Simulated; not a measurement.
# TlO3Cl at 2 levels of theory: results, times and hardware

The system is a crystal of composition TlO3Cl. A relaxation of cell and atoms at the r²SCAN level (5 atoms, 6×6×6 k mesh) finished in 7.2 min, on 1 thread of an Arm Neoverse N1. Every run below took under ten minutes.

Starting cell: 5 atoms, space group R3m, edges of 4.575 Å, angles of 83.9°, 18.85 Å³ per atom. Relaxations of cell and atoms, run with an electronic-structure code. Settings: a 6×6×6 k mesh; no spin polarisation.

| Method | Basis | Relaxed volume (Å³/atom) | Gap (eV) | Wall time | Hardware | Notes |
| --- | --- | --- | --- | --- | --- | --- |
| PBEsol | PAW, 420 eV | 17.17 | 4.38 | 36 s | 2 threads, Arm Neoverse V2 |  |
| r²SCAN | PAW, 500 eV | 17.09 | 4.87 | 7.2 min | 1 thread, Arm Neoverse N1 | also fields on a grid |

No cost ratio is given, since the runs differ in hardware and settings.

The r²SCAN run was launched with `dft run input.yaml --threads 1 --pin off --max-ram 2560MiB --backend cpu --events-out ev --progress --plain --runs-dir out`.

Times are wall-clock times, each measured once on a shared host, where other jobs can slow it. The program was a development build of December 2026, and later builds may differ in speed. Gaps are read on the k mesh, which can miss the band edges. The results hold for the settings shown, and need not be converged.
